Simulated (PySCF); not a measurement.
What r²SCAN and PBE0 cost for C6H13Si

C6H13Si (SMILES C=CC[SiH-]CCC) has 20 atoms, and is taken here with a charge of −1 and with spin multiplicity 1. An NMR calculation at the PBE0/pcSseg-1 level (191 basis functions) needed 30 s in PySCF, on 1 thread of an Intel Xeon at 2.8 GHz. Every run below took under a minute.

Neighbour distances: Si–C 1.91 to 1.95 Å, C–C 1.33 to 1.52 Å, Si–H 1.49 Å, C–H 1.08 to 1.10 Å. NMR calculation, run with PySCF 2.14.0 (with in-house routines). Settings: pcSseg-1 (191 functions); density fitting; continuum solvent, dimethylsulfoxide. PBE0 took 30 s on 1 thread of an Intel Xeon at 2.8 GHz. Result: mean C shielding 130.2 ppm, mean H shielding 29.62 ppm, HOMO–LUMO gap 4.89 eV.

The geometry is the same as above. Single point, computed with PySCF 2.14.0 (with in-house routines). Settings: cc-pVDZ (167 functions); density fitting; continuum solvent, chloroform. r²SCAN took 20 s on 1 thread of an Intel Xeon at 2.8 GHz. Result: energy −525.81485 hartree, HOMO–LUMO gap 3.33 eV.

Times are wall-clock times, each measured once on a host shared with other jobs, which makes it rough. Results belong to these settings; their convergence is not shown here.
